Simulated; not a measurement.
# CH4AlOSi: results and run times by method

CH4AlOSi has 8 atoms, and is taken here with a charge of +1 and with spin multiplicity 1. A run at the CCSD(T)/def2-TZVPP level (202 basis functions) needed 19 s, on 2 threads of an Intel Xeon 6975P-C (Granite Rapids). Every run below took under a minute.

Neighbour distances include: Si–O 1.95 Å, Si–C 1.75 Å, Al–C 1.83 Å, Al–H 1.56 Å. Single points, computed with an electronic-structure code. Settings: def2-TZVPP (202 functions). Hardware for each run: 2 threads of an Intel Xeon 6975P-C (Granite Rapids).

| Method | Energy (hartree) | Correlation energy (hartree) | HOMO–LUMO gap (eV) | Wall time | Notes |
| --- | --- | --- | --- | --- | --- |
| PBE-D4 | −647.00039 | – | – | 1.4 s |  |
| r²SCAN-D4 | −647.29342 | – | – | 2.7 s |  |
| B3LYP-D4 | −647.46851 | – | – | 2.1 s |  |
| PBE0-D4 | −647.04917 | – | 5.12 | 2.2 s |  |
| ωB97M-V | −647.33967 | – | – | 4.7 s |  |
| CCSD(T) | −646.31339 | −0.62678 | – | 19 s | 12 frozen orbitals |

On like hardware and at like settings, r²SCAN-D4 took about 1.9 times as long as PBE-D4, ωB97M-V about 3.4 times and CCSD(T) about 14 times.

The CCSD(T) run was launched with `dft run in.yaml --threads 2 --pin off --events-out ev --progress --plain --max-ram 4352MiB`.

Times are wall-clock times, each measured once on a host shared with other jobs, which makes it rough. The program was a development build of December 2026, and later builds may differ in speed. Unless noted, its times include a search for a lower state from other starts. The results hold for the settings shown, and need not be converged.
